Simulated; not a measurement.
# How long does CCSD(T) take for CH3OS?

CH3OS (SMILES C1O[SH+]1) has 6 atoms, and is taken here with a charge of +1 and with spin multiplicity 1. A run at the CCSD(T)/def2-TZVPP level (146 basis functions) needed 8.0 s, on 2 threads of an AMD EPYC 9B14. Every run below took under ten seconds.

Neighbour distances include: S–O 1.65 Å, C–S 1.79 Å, C–O 1.40 Å, S–H 1.36 Å. Single points, run with an electronic-structure code. Settings: def2-TZVPP (146 functions). Hardware for each run: 2 threads of an AMD EPYC 9B14.

| Method | Energy (hartree) | Correlation energy (hartree) | HOMO–LUMO gap (eV) | Wall time | Notes |
| --- | --- | --- | --- | --- | --- |
| PBE-D4 | −512.72033 | – | – | 0.85 s |  |
| r²SCAN-D4 | −512.92531 | – | – | 1.5 s |  |
| B3LYP-D4 | −513.03170 | – | – | 1.0 s |  |
| PBE0-D4 | −512.74819 | – | 7.26 | 0.90 s |  |
| ωB97M-V | −512.94681 | – | – | 2.8 s |  |
| CCSD(T) | −512.32456 | −0.62073 | – | 8.0 s | 7 frozen orbitals |

With matching settings and hardware, ωB97M-V took about 1.8 times as long as r²SCAN-D4, and CCSD(T) about 5.3 times. No ratio to r²SCAN-D4 is drawn for PBE0-D4, because of a very short run.

The CCSD(T) run was launched with `dft run in.yaml --threads 2 --pin off --events-out ev --progress --plain --max-ram 4352MiB`.

Each time is the wall time of a single run on a shared host, where other jobs can slow it. The program was a development build of December 2026, and later builds may differ in speed. Unless noted, its times include a search for a lower state from other starts. Results belong to these settings; their convergence is not shown here.
